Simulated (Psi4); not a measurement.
The cost of calculations on C2H3S

C2H3S (SMILES C[C]=S) has 6 atoms, and is taken here as neutral and with spin multiplicity 4, which need not be its ground state. A run at the B3LYP/aug-cc-pVDZ level (100 basis functions) finished in 73 s in Psi4, on 1 thread of an Intel Xeon Platinum 8259CL (Cascade Lake). Every run below took under five minutes.

Neighbour distances: C–S 1.57 Å, C–C 1.46 Å, C–H 1.09 Å. Single points with forces, run with Psi4 1.11. Settings: aug-cc-pVDZ (100 functions); unrestricted.

Method     Energy (hartree)  Dipole (D)  Wall time  Hardware
r²SCAN     −475.94346        1.27        2.4 min    1 thread, Intel Xeon Platinum 8259CL (Cascade Lake)
B3LYP      −476.03089        1.15        73 s       1 thread, Intel Xeon Platinum 8259CL (Cascade Lake)
CAM-B3LYP  −475.97408        1.14        92 s       1 thread, Intel Xeon Platinum 8375C (Ice Lake)
M06-2X     −475.95023        1.10        2.5 min    1 thread, Intel Xeon Platinum 8375C (Ice Lake)

No ratio to r²SCAN is drawn for B3LYP, CAM-B3LYP or M06-2X, since the runs differ in hardware or settings.

The B3LYP run was launched with:
    psi4 input.dat output.dat -n 1

Times are wall-clock times, each measured once on a shared host, where other jobs can slow it. Results belong to these settings; their convergence is not shown here.
